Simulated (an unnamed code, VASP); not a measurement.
# How long does HSE06 take for Cd8Zn8Se16?

The system is an interface cell of composition Cd8Zn8Se16. A run at the HSE06 level (32 atoms, 4×4×1 k mesh) needed 88 s in the unnamed code, on one NVIDIA GB300 GPU and 8 threads of an Arm Neoverse V2.

Cell: 32 atoms, edges of 4.299, 4.299 and 44.546 Å, angles of 90°. Single point with forces, populations and analysis of states, run with the unnamed code. Settings: plane waves to 420 eV with PAW; a 4×4×1 k mesh; no spin polarisation. HSE06 took 88 s on one NVIDIA GB300 GPU and 8 threads of an Arm Neoverse V2. Result: gap 1.60 eV, largest force 0.039 eV/Å.

The cell is the same as above. Single point with forces and stress, run with VASP 6.6.1. Settings: plane waves to 400 eV with PAW (Cd, Se, Zn); a 6×6×1 k mesh; no spin polarisation; PBEsol. Result: gap 0.55 eV, largest force 0.030 eV/Å.

Each time is the wall time of a single run on a host shared with other jobs, which makes it rough. Other jobs may have used the GPU too. The times of the unnamed code are those of a development build of December 2026. Gaps lie between the cell's highest filled and lowest empty level on the k mesh. Results belong to these settings; their convergence is not shown here.
